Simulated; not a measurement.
# C3H4AlF at 3 levels of theory: results, times and hardware

C3H4AlF has 9 atoms, and is taken here as neutral and with spin multiplicity 1. A run at the CCSD(T)/def2-SVP level (94 basis functions) finished in 5.4 s, on 2 threads of an Intel Xeon Platinum 8375C (Ice Lake). Every run below took under ten seconds.

Neighbour distances: Al–F 1.66 Å, Al–C 1.91 to 2.25 Å, C–C 1.36 to 1.53 Å, C–H 1.09 to 1.10 Å. Single points, computed with an electronic-structure code. Each one ran with 2 threads of an Intel Xeon Platinum 8375C (Ice Lake).

| Method | Basis | Energy (hartree) | Correlation energy (hartree) | Wall time | Notes |
| --- | --- | --- | --- | --- | --- |
| MP2 | def2-TZVPP (222 functions) | −458.22960 | −0.80747 | 5.1 s | 9 frozen orbitals |
| CCSD(T) | def2-SVP (94 functions) | −457.77804 | −0.69842 | 5.4 s | 9 frozen orbitals |

No ratio is drawn from the two times, since the runs differ in settings.

Another geometry was used too. Neighbour distances: Al–F 1.65 Å, Al–C 1.98 to 2.32 Å, C–C 1.34 to 1.51 Å, C–H 1.08 to 1.09 Å. Single point, computed with an electronic-structure code. Settings: def2-SVP (94 functions); no search from other starts. r²SCAN-D4 took 1.2 s on 2 threads of an Intel Xeon Platinum 8375C (Ice Lake). Result: energy −458.64781 hartree.

The CCSD(T)/def2-SVP run was launched with `dft run input.yaml --threads 2 --pin off --max-ram 4350MiB --events-out events.jsonl --progress --plain --runs-dir runs`.

Each time is the wall time of a single run on a host shared with other jobs, which makes it rough. The times of the program are those of a development build of December 2026. Unless noted, its times include a search for a lower state from other starts. Results belong to these settings; their convergence is not shown here.
